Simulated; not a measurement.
# What HF and r²SCAN cost for CH7AlBeSi

CH7AlBeSi has 11 atoms, and is taken here as neutral and with spin multiplicity 1. A run at the r²SCAN-D4/def2-SVP level (94 basis functions) needed 1.9 s, on 2 threads of an Arm Neoverse V1. Every run below took under ten seconds.

Neighbour distances include: Al–Si 2.45 Å, Si–C 1.85 Å, Be–Al 2.63 Å, Be–C 1.81 Å. Single points, computed with an electronic-structure code. Hardware for each run: 2 threads of an Arm Neoverse V1.

| Method | Basis | Energy (hartree) | Wall time | Notes |
| --- | --- | --- | --- | --- |
| r²SCAN-D4 | def2-SVP (94 functions) | −588.59354 | 1.9 s | no search from other starts |
| HF | STO-3G (35 functions) | −580.46452 | 0.14 s |  |

No cost ratio is given, since the runs differ in settings.

The r²SCAN-D4/def2-SVP run was launched with `dft run input.yaml --threads 2 --pin off --max-ram 4350MiB --events-out events.jsonl --progress --plain --runs-dir runs`.

Each time is the wall time of a single run on a shared host, where other jobs can slow it. The times of the program are those of a development build of December 2026. Unless noted, its times include a search for a lower state from other starts. The results hold for the settings shown, and need not be converged.
